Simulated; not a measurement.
KBiTe2 at 4 levels of theory: results, times and hardware

The system is a periodic cell of composition KBiTe2. A run at the G₀W₀@PBE level (4 atoms, 4×4×4 k mesh) took 15 min, on 2 threads of an Intel Xeon Platinum 8488C (Sapphire Rapids).

Cell: 4 atoms, edges of 8.659, 8.659 and 8.664 Å, angles of 30.5°, 30.5° and 30.3°, 36.97 Å³ per atom. Single points with forces, stress and bands on a path, computed with an electronic-structure code. Settings: no spin polarisation. Hardware for each run: 4 threads of an Arm Neoverse V1.

Method  Basis        k mesh  Gap (eV)  Pressure (GPa)  Largest force (eV/Å)  Wall time  Notes
PBE     PAW, 420 eV  6×6×6   1.13      0.8             0.037                 7.2 s      also fields on a grid
r²SCAN  PAW, 500 eV  6×6×6   1.45      0.2             0.000                 12 s
HSE06   PAW, 420 eV  4×4×4   1.75      −0.2            0.102                 2.6 min    also fields on a grid

No ratio to PBE is drawn for r²SCAN or HSE06, since the runs differ in settings.

Another cell: 4 atoms, space group R-3m, edges of 8.664 Å, angles of 30.6°, 37.25 Å³ per atom. Single point, computed with an electronic-structure code. Settings: plane waves to 420 eV with PAW; a 4×4×4 k mesh; no spin polarisation. G₀W₀@PBE (560 empty bands; screening to 140 eV; contour deformation) took 15 min on 2 threads of an Intel Xeon Platinum 8488C (Sapphire Rapids). Result: gap 1.69 eV.

The 1.69 eV of G₀W₀@PBE is a quasiparticle gap; its starting point has 1.20 eV.

The G₀W₀@PBE run was launched with:
    dft run input.yaml --threads 2 --pin off --max-ram 3686MiB --backend cpu --events-out ev --progress --plain --runs-dir out

Times are wall-clock times, each measured once on a shared host, where other jobs can slow it. The times of the program are those of a development build of December 2026. Gaps are read on the k mesh, which can miss the band edges. The results hold for the settings shown, and need not be converged.
